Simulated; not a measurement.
# Timings for HfH3O2ClF2: BHLYP and PBE0

HfH3O2ClF2 has 9 atoms, and is taken here as neutral and with spin multiplicity 1. A geometry optimisation at the PBE0/def2-SVP level (121 basis functions) needed 1.8 min, on 4 threads of an Intel Xeon Platinum 8259CL (Cascade Lake). Every run below took under five minutes.

Neighbour distances at the start: Hf–F 1.91 to 1.92 Å, Hf–O 1.91 to 2.02 Å, Cl–H 1.33 Å, O–H 0.96 Å. No bond of normal length joins HfH2O2F2 and HCl, which come within 2.20 Å. Geometry optimisation, run with an electronic-structure code. Settings: def2-SVP (121 functions); core potential. PBE0 took 1.8 min on 4 threads of an Intel Xeon Platinum 8259CL (Cascade Lake). Result: energy −859.57325 hartree, dipole 4.79 D.

Neighbour distances at the start: Hf–F 1.91 to 1.96 Å, Hf–O 1.91 Å, Cl–H 1.33 Å, O–H 0.95 Å. No bond of normal length joins HfH2O2F2 and HCl, which come within 2.12 Å. Geometry optimisation, run with an electronic-structure code. Settings: def2-SVP (121 functions); core potential. BHLYP-D4 took 17 s on 4 threads of an Arm Neoverse V2. Result: energy −859.80813 hartree, dipole 2.80 D.

The PBE0 run was launched with `dft run input.yaml --threads 4 --pin off --max-ram 5120MiB --backend cpu --events-out ev --progress --plain --runs-dir out`.

Each time is the wall time of a single run on a shared host, where other jobs can slow it. The program was a development build of December 2026, and later builds may differ in speed. Unless noted, its times include a search for a lower state from other starts. The results hold for the settings shown, and need not be converged.
